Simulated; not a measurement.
# The cost of calculations on C2H4FGa

C2H4FGa has 8 atoms, and is taken here as neutral and with spin multiplicity 3, which need not be its ground state. A run at the r²SCAN-D4/def2-SVP level (94 basis functions) took 2.6 s, on 2 threads of an Arm Neoverse V2. Every run below took under ten seconds.

Neighbour distances: Ga–F 1.80 Å, Ga–C 2.29 Å, C–C 1.31 Å, C–H 1.08 to 1.09 Å. No bond of normal length joins C2H3FGa and H, which come within 1.93 Å. Single points, run with an electronic-structure code. Settings: unrestricted. Each one ran with 2 threads of an Arm Neoverse V2.

| Method | Basis | Energy (hartree) | Wall time | Notes |
| --- | --- | --- | --- | --- |
| r²SCAN-D4 | def2-SVP (94 functions) | −2102.72036 | 2.6 s | no search from other starts |
| HF | STO-3G (37 functions) | −2075.97533 | 2.5 s |  |

No cost ratio is given, since the runs differ in settings. ⟨S²⟩ of the unrestricted determinant reaches 2.43, against 2.00 for a pure spin state.

The r²SCAN-D4/def2-SVP run was launched with `dft run input.yaml --threads 2 --pin off --max-ram 4350MiB --events-out events.jsonl --progress --plain --runs-dir runs`.

Times are wall-clock times, each measured once on a host shared with other jobs, which makes it rough. The program was a development build of December 2026, and later builds may differ in speed. Unless noted, its times include a search for a lower state from other starts. The results hold for the settings shown, and need not be converged.
